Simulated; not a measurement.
# Timings for ZnGeP2: PBEsol, HSE06 and more

The system is a periodic cell of composition ZnGeP2. A run at the HSE06 level (64 atoms, 1×1×1 shifted k mesh) needed 44 s, on one NVIDIA GB300 GPU and 8 threads of an Arm Neoverse V2. Every run below took under a minute.

Cell: 64 atoms, space group I-42d, edges of 10.848, 10.848 and 10.709 Å, angles of 90°, 19.69 Å³ per atom. Single points with forces, populations and analysis of states, computed with an electronic-structure code. Settings: a 1×1×1 shifted k mesh; no spin polarisation; symmetry off. Hardware for each run: one NVIDIA GB300 GPU and 8 threads of an Arm Neoverse V2.

| Method | Basis | Gap (eV) | Largest force (eV/Å) | Wall time | Notes |
| --- | --- | --- | --- | --- | --- |
| PBEsol | PAW, 420 eV | 1.54 | 0.089 | 8.7 s | also stress |
| r²SCAN | PAW, 500 eV | 1.94 | 0.186 | 12 s |  |
| HSE06 | PAW, 420 eV | 2.44 | 0.367 | 44 s |  |

No ratio to PBEsol is drawn for r²SCAN or HSE06, since the runs differ in settings. The gap is 0.90 eV wider with HSE06 than with PBEsol.

The HSE06 run was launched with `dft run in.yaml --threads 8 --pin off --max-ram 118750MiB --runs-dir r --events-out ev --progress --plain --backend cuda --devices 0,`.

Each time is the wall time of a single run on a host shared with other jobs, which makes it rough. Other jobs may have used the GPU too. The times of the program are those of a development build of December 2026. Gaps are read on the k mesh, which can miss the band edges. Results belong to these settings; their convergence is not shown here.
